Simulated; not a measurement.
# AlH4Br at 2 levels of theory: results, times and hardware

AlH4Br has 6 atoms, and is taken here as neutral and with spin multiplicity 1. A geometry optimisation at the PBE0-D4/def2-mTZVP level (70 basis functions) needed 10 s, on 1 thread of an Intel Xeon 6975P-C (Granite Rapids). Every run below took under a minute.

Neighbour distances at the start: Al–Br 2.37 Å, Al–H 1.57 Å, H–H 0.71 Å. No bond of normal length joins AlH2Br and H2, which come within 2.45 Å. Geometry optimisation, computed with an electronic-structure code. Settings: def2-mTZVP (70 functions). PBE0-D4 took 10 s on 1 thread of an Intel Xeon 6975P-C (Granite Rapids). Result: energy −2818.58490 hartree, dipole 1.77 D.

Neighbour distances at the start: Al–Br 2.37 Å, Al–H 1.57 Å, H–H 0.72 Å. No bond of normal length joins AlH2Br and H2, which come within 2.47 Å. Geometry optimisation, computed with an electronic-structure code. Settings: def2-SVP (70 functions). B3LYP-D4 took 16 s on 1 thread of an Arm Neoverse V2. Result: energy −2818.67645 hartree, dipole 1.67 D.

The PBE0-D4/def2-mTZVP run was launched with `dft run input.yaml --threads 1 --pin off --max-ram 2048MiB --backend cpu --events-out ev --progress --plain --runs-dir out`.

Times are wall-clock times, each measured once on a host shared with other jobs, which makes it rough. The program was a development build of December 2026, and later builds may differ in speed. Unless noted, its times include a search for a lower state from other starts. The results hold for the settings shown, and need not be converged.
